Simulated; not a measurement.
# What PBEsol and r²SCAN cost for CoGa47N48

The system is a supercell of composition CoGa47N48 with a charge of +1 per cell. A run at the r²SCAN level (96 atoms, 1×1×1 shifted k mesh) finished in 8.0 s, on one NVIDIA GB200 GPU and 8 threads of an Arm Neoverse V2. Every run below took under a minute.

Cell: 96 atoms, edges of 9.548, 11.025 and 10.371 Å, angles of 90°, 11.37 Å³ per atom. Single point with forces, populations and analysis of states, computed with an electronic-structure code. Settings: plane waves to 500 eV with PAW; a 1×1×1 shifted k mesh; spin-polarised; symmetry off. r²SCAN took 8.0 s on one NVIDIA GB200 GPU and 8 threads of an Arm Neoverse V2. Result: gap 0.70 eV, largest force 0.241 eV/Å, net moment 1.00 μB.

Starting cell: 96 atoms, edges of 9.548, 11.025 and 10.371 Å, angles of 90°, 11.37 Å³ per atom. Its atoms' positions may differ from those above. Relaxation of the atoms, run with an electronic-structure code. Further output: populations. Settings: plane waves to 420 eV with PAW; a 1×1×1 shifted k mesh; spin-polarised; symmetry off. PBEsol took 12 s on one NVIDIA GB200 GPU and 8 threads of an Arm Neoverse V2. Result: gap 0.26 eV, net moment 1.00 μB.

The r²SCAN run was launched with `dft run in.yaml --threads 8 --pin off --max-ram 118750MiB --runs-dir r --events-out ev --progress --plain --backend cuda --devices 0, --max-vram 170GiB`.

Times are wall-clock times, each measured once on a host shared with other jobs, which makes it rough. Other jobs may have used the GPU too. The program was a development build of December 2026, and later builds may differ in speed. With spin, its times can include a search for a lower state. Gaps lie between the cell's highest filled and lowest empty level on the k mesh. The results hold for the settings shown, and need not be converged.
